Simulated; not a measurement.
# How long does CCSD(T) take for C2H2BNO?

C2H2BNO (SMILES BC#N.[C-]#[O+]) has 7 atoms, and is taken here as neutral and with spin multiplicity 1. A run at the CCSD(T)/pcseg-1 level (80 basis functions) finished in 6.6 s, on 1 thread of an Intel Xeon at 2.7 GHz. Every run below took under ten seconds.

Neighbour distances: C–O 1.12 Å, C–N 1.15 Å, B–C 1.52 Å, B–H 1.19 Å. No bond of normal length joins CO and CH2BN, which come within 3.00 Å. Single points, computed with an electronic-structure code. Each one ran with 1 thread of an Intel Xeon at 2.7 GHz.

| Method | Basis | Energy (hartree) | Correlation energy (hartree) | Wall time | Notes |
| --- | --- | --- | --- | --- | --- |
| PBE-D3(BJ)-ATM | pcseg-1 (80 functions) | −231.85832 | – | 1.3 s |  |
| SVWN5 | pcseg-1 (80 functions) | −230.14330 | – | 1.1 s |  |
| r²SCAN-D4 | pcseg-1 (80 functions) | −231.99530 | – | 2.0 s |  |
| HF | pcseg-1 (80 functions) | −230.82074 | – | 1.2 s |  |
| B3LYP | pcseg-1 (80 functions) | −232.14963 | – | 1.2 s |  |
| CAM-B3LYP-D3(BJ) | pcseg-1 (80 functions) | −232.03839 | – | 1.7 s |  |
| ωB97M-V | pcseg-1 (80 functions) | −232.06777 | – | 6.3 s |  |
| B2PLYP | pcseg-1 (80 functions) | −231.92288 | – | 2.7 s | 5 frozen orbitals |
| MP2 | pcseg-1 (80 functions) | −231.46583 | −0.64509 | 1.6 s | 5 frozen orbitals |
| RPA@PBE | 6-31G* (79 functions) | −231.82380 | −0.98473 | 2.5 s | 5 frozen orbitals |
| CCSD(T) | pcseg-1 (80 functions) | −231.51480 | −0.69406 | 6.6 s | 5 frozen orbitals |

With matching settings and hardware, ωB97M-V/pcseg-1 took about 5.0 times as long as PBE-D3(BJ)-ATM/pcseg-1, B2PLYP/pcseg-1 about 2.2 times and MP2/pcseg-1 about 1.3 times. No ratio to PBE-D3(BJ)-ATM/pcseg-1 is drawn for RPA@PBE/6-31G* or CCSD(T)/pcseg-1, since the runs differ in settings. MP2/pcseg-1 gives 93 % of the correlation energy of CCSD(T)/pcseg-1.

The CCSD(T)/pcseg-1 run was launched with `dft run input.yaml --threads 1 --pin off --max-ram 2610MiB --events-out events.jsonl --progress --plain --runs-dir runs`.

Each time is the wall time of a single run on a host shared with other jobs, which makes it rough. The times of the program are those of a development build of December 2026. Unless noted, its times include a search for a lower state from other starts. Results belong to these settings; their convergence is not shown here.
